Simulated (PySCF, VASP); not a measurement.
# What G₀W₀@PBE0 cost for AlH3S

The system is AlH3S in a periodic box. A run at the G₀W₀@PBE0 level (5 atoms, 1×1×1 k mesh) finished in 14 s in PySCF, on 2 threads of an Intel Xeon at 2.7 GHz, building on an earlier run.

Cell: 5 atoms, edges of 13.000, 11.000 and 12.000 Å, angles of 90°. Single points, computed with PySCF 2.14.0. Settings: Gaussian basis cc-pvdz (all-electron); a 1×1×1 k mesh; no spin polarisation; integrals read from an earlier run. Each one ran with 2 threads of an Intel Xeon at 2.7 GHz.
- RPA@PBE (10 frozen bands; time includes a second solve with a finite-size correction): 24 s; correlation energy −2.069 eV/atom
- G₀W₀@PBE0 (10 frozen bands): 14 s; gap 9.95 eV

No ratio is drawn from the two times, because of a start from an earlier run. The 9.95 eV of G₀W₀@PBE0 is a quasiparticle gap; its starting point has 6.43 eV.

The cell is the same as above. Single points with forces and stress, run with VASP 6.6.1. Settings: a 1×1×1 k mesh; no spin polarisation. Each run used 1 MPI rank on an Intel Xeon Platinum 8259CL (Cascade Lake).
- revPBE (plane waves to 520 eV with PAW (Al, H, S)): gap 4.58 eV, largest force 0.329 eV/Å
- r²SCAN-D3(BJ) (plane waves to 400 eV with PAW (Al, H_s, S)): gap 5.11 eV, largest force 0.059 eV/Å

The G₀W₀@PBE0 run was launched with `OMP_NUM_THREADS=2 python -u run.py > log`.

Each time is the wall time of a single run on a shared host, where other jobs can slow it. Gaps lie between the cell's highest filled and lowest empty level on the k mesh. Results belong to these settings; their convergence is not shown here.
